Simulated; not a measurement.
Cu4Al6: results and run times by method

The system is a slab of composition Cu4Al6. A run at the r²SCAN level (10 atoms, 9×9×1 k mesh) finished in 33 s, on 2 threads of an Intel Xeon Platinum 8488C (Sapphire Rapids).

Cell: 10 atoms, edges of 4.055, 4.055 and 23.601 Å, angles of 90°. Single points with forces, stress and fields on a grid, run with an electronic-structure code. Settings: a 9×9×1 k mesh; no spin polarisation. Each one ran with 2 threads of an Intel Xeon Platinum 8488C (Sapphire Rapids).

Method  Basis        Gap (eV)  Largest force (eV/Å)  Wall time
LDA     PAW, 420 eV  none      0.950                 19 s
PBE     PAW, 420 eV  none      0.371                 18 s
r²SCAN  PAW, 500 eV  none      0.623                 33 s

No ratio to PBE is drawn for r²SCAN, since the runs differ in settings.

The starting cell is the same as above. Relaxation of the atoms, run with an electronic-structure code. Further output: fields on a grid. Settings: plane waves to 500 eV with PAW; a 9×9×1 k mesh; no spin polarisation. r²SCAN took 2.1 min on 2 threads of an Intel Xeon Platinum 8488C (Sapphire Rapids). Result: no gap.

The r²SCAN (single point) run was launched with:
    dft run input.yaml --threads 2 --pin off --max-ram 5120MiB --backend cpu --events-out ev --progress --plain --runs-dir out

Each time is the wall time of a single run on a host shared with other jobs, which makes it rough. The program was a development build of December 2026, and later builds may differ in speed. Results belong to these settings; their convergence is not shown here.
